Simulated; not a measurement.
# How long does r²SCAN take for Cs2PdF6?

The system is a crystal of composition Cs2PdF6. A relaxation of cell and atoms at the r²SCAN+rVV10 level (9 atoms, 6×6×6 k mesh) took 2.3 min, on 4 threads of an Intel Xeon at 2.7 GHz.

Starting cell: 9 atoms, space group Immm, edges of 7.363 Å, angles of 147.3°, 127.3° and 63.4°, 18.86 Å³ per atom. Relaxation of cell and atoms, run with an electronic-structure code. Settings: plane waves to 500 eV with PAW; a 6×6×6 k mesh; no spin polarisation. r²SCAN+rVV10 took 2.3 min on 4 threads of an Intel Xeon at 2.7 GHz. Result: relaxed volume 18.72 Å³/atom, no gap.

Starting cell: 9 atoms, space group Immm, edges of 7.585 Å, angles of 146.3°, 131.7° and 60.2°, 19.93 Å³ per atom. Relaxation of cell and atoms, computed with an electronic-structure code. Settings: plane waves to 420 eV with PAW; a 6×6×6 k mesh; no spin polarisation. PBEsol took 1.9 min on 4 threads of an Intel Xeon at 2.7 GHz. Result: relaxed volume 18.86 Å³/atom, gap 0.12 eV.

The r²SCAN+rVV10 run was launched with `dft run input.yaml --threads 4 --pin off --max-ram 4608MiB --backend cpu --events-out ev --progress --plain --runs-dir out`.

Times are wall-clock times, each measured once on a shared host, where other jobs can slow it. The times of the program are those of a development build of December 2026. Gaps are read on the k mesh, which can miss the band edges. Results belong to these settings; their convergence is not shown here.
